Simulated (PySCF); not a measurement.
# The cost of calculations on CH7BF3NSi2

CH7BF3NSi2 (SMILES BN([SiH3])[SiH2]C(F)(F)F) has 15 atoms, and is taken here as neutral and with spin multiplicity 1. An NMR calculation at the PBE0/6-311G** level (202 basis functions) finished in 26 s in PySCF, on 1 thread of an Arm Neoverse V2. Every run below took under a minute.

Neighbour distances include: Si–N 1.73 to 1.77 Å, Si–C 1.94 Å, C–F 1.34 to 1.35 Å, B–N 1.42 Å. NMR calculations, run with PySCF 2.14.0 (with in-house routines). Settings: density fitting. Each one ran with 1 thread of an Arm Neoverse V2.

| Method | Basis | Mean C shielding (ppm) | Mean H shielding (ppm) | HOMO–LUMO gap (eV) | Wall time | Notes |
| --- | --- | --- | --- | --- | --- | --- |
| PW91 | pcSseg-1 (185 functions) | 37.7 | 26.42 | 5.98 | 29 s | also field gradients |
| PBE0 | 6-311G** (202 functions) | 55.5 | 26.74 | 8.30 | 26 s |  |

No ratio is drawn from the two times, since the runs differ in settings.

Each time is the wall time of a single run on a host shared with other jobs, which makes it rough. Results belong to these settings; their convergence is not shown here.
